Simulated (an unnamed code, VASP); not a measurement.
How long does HSE06 take for MnCu2SnSe3S?

The system is a crystal of composition MnCu2SnSe3S. A run at the HSE06 level (8 atoms, 6×6×6 k mesh) took 42 min in the unnamed code, on 4 threads of an Arm Neoverse V1.

Cell: 8 atoms, space group Cm, edges of 5.554, 5.554 and 6.741 Å, angles of 114.3°, 114.3° and 90.1°, 21.13 Å³ per atom. Single points with forces, stress, bands on a path and populations, run with the unnamed code. Settings: plane waves to 420 eV with PAW; spin-polarised.

Method  k mesh  Gap (eV)  Pressure (GPa)  Largest force (eV/Å)  Net moment (μB)  Wall time  Hardware                                                 Notes
LDA     8×8×8   none      0.0             0.002                 4.43             8.8 min    4 threads, Intel Xeon at 2.5 GHz (Skylake/Cascade Lake)  also DOS and fields on a grid
HSE06   6×6×6   0.15      6.4             1.334                 5.00             42 min     4 threads, Arm Neoverse V1

No ratio is drawn from the two times, since the runs differ in hardware and settings.

Another cell: 8 atoms, space group Cm, edges of 5.733, 5.733 and 6.946 Å, angles of 114.4°, 114.4° and 90°, 23.17 Å³ per atom. Single points with forces, stress and populations, run with VASP 6.6.1. Settings: a 4×4×4 k mesh; spin-polarised.

Method  Basis                                 Gap (eV)  Pressure (GPa)  Largest force (eV/Å)  Net moment (μB)
LDA     PAW (Cu, Mn_pv, S, Se, Sn_d), 600 eV  none      −4.7            0.809                 4.84
r²SCAN  PAW (Cu, Mn_pv, S, Se, Sn_d), 660 eV  –         −0.8            0.852                 4.97

The forces show that the atoms are well away from equilibrium.

The HSE06 run was launched with:
    dft run input.yaml --threads 4 --pin off --max-ram 10240MiB --backend cpu --events-out ev --progress --plain --runs-dir out

Each time is the wall time of a single run on a shared host, where other jobs can slow it. The unnamed code was a development build of December 2026, and later builds may differ in speed. With spin, its times can include a search for a lower state. Gaps are read on the k mesh, which can miss the band edges. Some runs may not have reached the lowest state. The results hold for the settings shown, and need not be converged.
